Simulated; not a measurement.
Ir2O4 at 8 levels of theory: results, times and hardware

Ir2O4 has 6 atoms, and is taken here as neutral and with spin multiplicity 1. A run at the CCSD(T)/def2-SVP level (120 basis functions) needed 72 s, on 4 threads of an Arm Neoverse V1, building on an earlier run.

Neighbour distances: Ir–Ir 2.48 Å, Ir–O 1.69 to 1.93 Å. Single points, computed with an electronic-structure code. Settings: no search from other starts; core potential; started from an earlier run. Each one ran with 4 threads of an Arm Neoverse V1.

Method      Basis                      Energy (hartree)  Correlation energy (hartree)  HOMO–LUMO gap (eV)  Dipole (D)  Wall time  Notes
LDA         def2-TZVP (204 functions)  −507.38356        –                             1.07                –           1.4 s
PBE-D4      def2-TZVP (204 functions)  −509.56846        –                             1.17                0.09        2.8 s      also forces
r²SCAN-D4   def2-TZVP (204 functions)  −509.68869        –                             1.46                –           5.5 s
PBE0-D4     def2-TZVP (204 functions)  −509.34227        –                             3.18                –           6.0 s
r²SCAN0-D4  def2-TZVP (204 functions)  −509.41900        –                             3.35                –           7.0 s
PBE-QIDH    def2-TZVP (204 functions)  −508.96910        –                             –                   –           7.5 s      4 frozen orbitals
MP2         def2-TZVP (204 functions)  −508.36554        −2.11732                      –                   –           16 s       4 frozen orbitals
CCSD(T)     def2-SVP (120 functions)   −507.51122        −1.71028                      –                   –           72 s       4 frozen orbitals

No ratio to PBE-D4/def2-TZVP is drawn for the higher levels, since the runs differ in settings.

The CCSD(T)/def2-SVP run was launched with:
    dft run in.yaml --threads 4 --pin off --events-out ev --progress --plain --max-ram 4787MiB

Each time is the wall time of a single run on a shared host, where other jobs can slow it. The times of the program are those of a development build of December 2026. Results belong to these settings; their convergence is not shown here.
